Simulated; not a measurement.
# The cost of calculations on CH2GeKLiO

CH2GeKLiO has 7 atoms, and is taken here as neutral and with spin multiplicity 1. A run at the r²SCAN-D4/def2-SVP level (103 basis functions) finished in 2.9 s, on 2 threads of an Arm Neoverse V1.

Neighbour distances include: Ge–C 1.85 Å, Li–Ge 2.69 Å, K–O 2.18 Å, K–C 3.21 Å. Single points, computed with an electronic-structure code. Each one ran with 2 threads of an Arm Neoverse V1.
- r²SCAN-D4 (def2-SVP, 103 functions; no search from other starts): 2.9 s; energy −2798.41144 hartree
- HF (STO-3G, 48 functions): 0.36 s; energy −2764.55557 hartree

No ratio is drawn from the two times, since the runs differ in settings.

The r²SCAN-D4/def2-SVP run was launched with `dft run input.yaml --threads 2 --pin off --max-ram 4350MiB --events-out events.jsonl --progress --plain --runs-dir runs`.

Times are wall-clock times, each measured once on a shared host, where other jobs can slow it. The times of the program are those of a development build of December 2026. Unless noted, its times include a search for a lower state from other starts. The results hold for the settings shown, and need not be converged.
